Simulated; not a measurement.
# The cost of calculations on CdGa15N15

The system is a supercell of composition CdGa15N15 with a charge of +1 per cell. A run at the HSE06 level (31 atoms, 1×1×1 shifted k mesh) needed 2.0 min, on 8 threads of an Arm Neoverse V2, building on an earlier run. Every run below took under five minutes.

Cell: 31 atoms, edges of 6.437, 6.437 and 10.487 Å, angles of 90°, 90° and 120°, 12.14 Å³ per atom. Single points with forces, computed with an electronic-structure code. Settings: a 1×1×1 shifted k mesh; spin-polarised; total moment held. Each run used 8 threads of an Arm Neoverse V2.

| Method | Basis | Gap (eV) | Largest force (eV/Å) | Net moment (μB) | Wall time | Notes |
| --- | --- | --- | --- | --- | --- | --- |
| PBE | PAW (an earlier set), 550 eV | 0.56 | 0.008 | 1.00 | 10 s |  |
| r²SCAN | PAW (an earlier set), 500 eV | 0.89 | 0.234 | 1.00 | 14 s |  |
| HSE06 | PAW (an earlier set), 420 eV | 1.47 | 0.391 | 1.00 | 2.0 min | started from an earlier run; also populations, field gradients and analysis of states |

No ratio to PBE is drawn for r²SCAN or HSE06, since the runs differ in settings. At one k point in this cell, the results of HSE06 may be off.

The HSE06 run was launched with `dft run input.yaml --threads 8 --pin off --max-ram 19783MiB --backend cpu --events-out ev --progress --plain --runs-dir out`.

Times are wall-clock times, each measured once on a host shared with other jobs, which makes it rough. The times of the program are those of a development build of December 2026. With spin, its times can include a search for a lower state. Gaps lie between the cell's highest filled and lowest empty level on the k mesh. The 1×1×1 mesh is coarse, and a denser one would cost more. Results belong to these settings; their convergence is not shown here.
